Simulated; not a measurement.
# How long does CCSDT(Q) take for GaAlSiH?

GaAlSiH has 4 atoms, and is taken here as neutral and with spin multiplicity 2. A run at the CCSDT(Q)/cc-pVDZ level (68 basis functions) needed 4.4 min, on 1 thread of an Arm Neoverse V1. Every run below took under five minutes.

Neighbour distances: Ga–Al 2.64 Å, Al–Si 2.39 Å, Al–H 1.81 Å. Single points, computed with an electronic-structure code. Settings: cc-pVDZ (68 functions). Each run used 1 thread of an Arm Neoverse V1.

| Method | Energy (hartree) | Correlation energy (hartree) | Dipole (D) | Wall time | Notes |
| --- | --- | --- | --- | --- | --- |
| PBE | −2456.66390 | – | – | 40 s | unrestricted |
| B97M-V | −2456.73145 | – | – | 2.6 min | unrestricted |
| r²SCAN | −2457.16259 | – | 2.40 | 1.9 min | unrestricted; also forces |
| HF | −2454.55301 | – | – | 26 s | unrestricted |
| B3LYP | −2457.32328 | – | – | 49 s | unrestricted |
| PBE0 | −2456.74530 | – | 2.51 | 46 s | unrestricted; also forces |
| r²SCANh | −2457.14816 | – | – | 2.3 min | unrestricted |
| B2PLYP | −2456.56304 | – | – | 45 s | 24 frozen orbitals; unrestricted |
| MP2 | −2454.70171 | −0.17173 | – | 23 s | 24 frozen orbitals; restricted open-shell |
| RPA@PBE | −2454.87124 | −0.36454 | – | 63 s | 24 frozen orbitals; unrestricted |
| SC-NEVPT2(9,9) | −2454.71734 | – | – | 79 s | frozen core; restricted open-shell |
| BCCD | −2454.75538 | −0.20237 | – | 21 s | 24 frozen orbitals; unrestricted; no search from other starts; also forces |
| CCSDT(Q) | −2454.76984 | −0.23987 | – | 4.4 min | 24 frozen orbitals; restricted open-shell |

No ratio to PBE is drawn for the higher levels, because of different settings or searches for a lower state. ⟨S²⟩ of the unrestricted determinant reaches 1.80, against 0.75 for a pure spin state. The T1 diagnostic reaches 0.093, so coupled cluster is less dependable here than usual.

The CCSDT(Q) run was launched with `dft run in.yaml --threads 1 --pin off --events-out ev --progress --plain --max-ram 2393MiB`.

Times are wall-clock times, each measured once on a shared host, where other jobs can slow it. The program was a development build of December 2026, and later builds may differ in speed. Unless noted, its times include a search for a lower state from other starts. Results belong to these settings; their convergence is not shown here.
